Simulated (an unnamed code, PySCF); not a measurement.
# The cost of calculations on C3H6BClO

C3H6BClO (SMILES C=CCOBCl) has 12 atoms, and is taken here as neutral and with spin multiplicity 1.

Neighbour distances include: B–Cl 1.72 Å, C–O 1.41 Å, B–O 1.32 Å, C–C 1.32 to 1.50 Å. Single points, computed with the unnamed code. Hardware for each run: 2 threads of an Intel Xeon at 2.7 GHz.

| Method | Basis | Energy (hartree) | Wall time | Notes |
| --- | --- | --- | --- | --- |
| r²SCAN-D4 | def2-SVP (118 functions) | −677.79230 | 3.0 s | no search from other starts |
| HF | STO-3G (40 functions) | −668.55794 | 0.49 s |  |

No ratio is drawn from the two times, since the runs differ in settings.

Another geometry was used too. Neighbour distances include: B–Cl 1.74 Å, C–O 1.41 Å, B–O 1.32 Å, C–C 1.32 to 1.50 Å. NMR calculation with field gradients, run with PySCF 2.14.0 (with in-house routines). Settings: pcSseg-1 (139 functions); density fitting; PBE0. Result: mean C shielding 76.3 ppm, mean H shielding 26.26 ppm, HOMO–LUMO gap 7.69 eV.

The r²SCAN-D4/def2-SVP run was launched with `dft run input.yaml --threads 2 --pin off --max-ram 4350MiB --events-out events.jsonl --progress --plain --runs-dir runs`.

Times are wall-clock times, each measured once on a host shared with other jobs, which makes it rough. The times of the unnamed code are those of a development build of December 2026. Unless noted, its times include a search for a lower state from other starts. Results belong to these settings; their convergence is not shown here.
